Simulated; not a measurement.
The cost of calculations on Li2Te

Li2Te has 3 atoms, and is taken here as neutral and with spin multiplicity 1. A run at the CCSD(T)/def2-TZVPP level (88 basis functions) needed 1.1 s, on 4 threads of an Arm Neoverse V2, building on an earlier run. Every run below took under ten seconds.

Neighbour distances: Li–Te 2.44 Å. Single points, computed with an electronic-structure code. Settings: no search from other starts; core potential; started from an earlier run. Hardware for each run: 4 threads of an Arm Neoverse V2.

Method     Basis                      Energy (hartree)  Correlation energy (hartree)  HOMO–LUMO gap (eV)  Dipole (D)  Wall time  Notes
PBE-D4     def2-TZVP (78 functions)   −283.08700        –                             1.78                7.06        0.50 s     also forces
r²SCAN-D4  def2-TZVP (78 functions)   −283.23798        –                             2.41                –           0.90 s
HF         def2-TZVP (78 functions)   −281.98787        –                             6.36                –           0.20 s
BHLYP-D4   def2-TZVP (78 functions)   −283.08779        –                             4.14                –           0.50 s
HSE06-D4   def2-TZVP (78 functions)   −283.11253        –                             2.42                –           0.50 s
ωB97X-V    def2-TZVP (78 functions)   −283.11329        –                             6.30                –           1.4 s
MP2        def2-TZVP (78 functions)   −282.52507        −0.53719                      –                   –           0.35 s     4 frozen orbitals
RPA@PBE    def2-TZVP (78 functions)   −282.70904        −0.73672                      –                   –           0.85 s     4 frozen orbitals
CCSD(T)    def2-TZVPP (88 functions)  −282.52695        −0.53801                      –                   –           1.1 s      4 frozen orbitals

No ratio to PBE-D4/def2-TZVP is drawn for the higher levels, since the runs differ in settings.

The CCSD(T)/def2-TZVPP run was launched with:
    dft run in.yaml --threads 4 --pin off --events-out ev --progress --plain --max-ram 3916MiB

Each time is the wall time of a single run on a host shared with other jobs, which makes it rough. The program was a development build of December 2026, and later builds may differ in speed. Results belong to these settings; their convergence is not shown here.
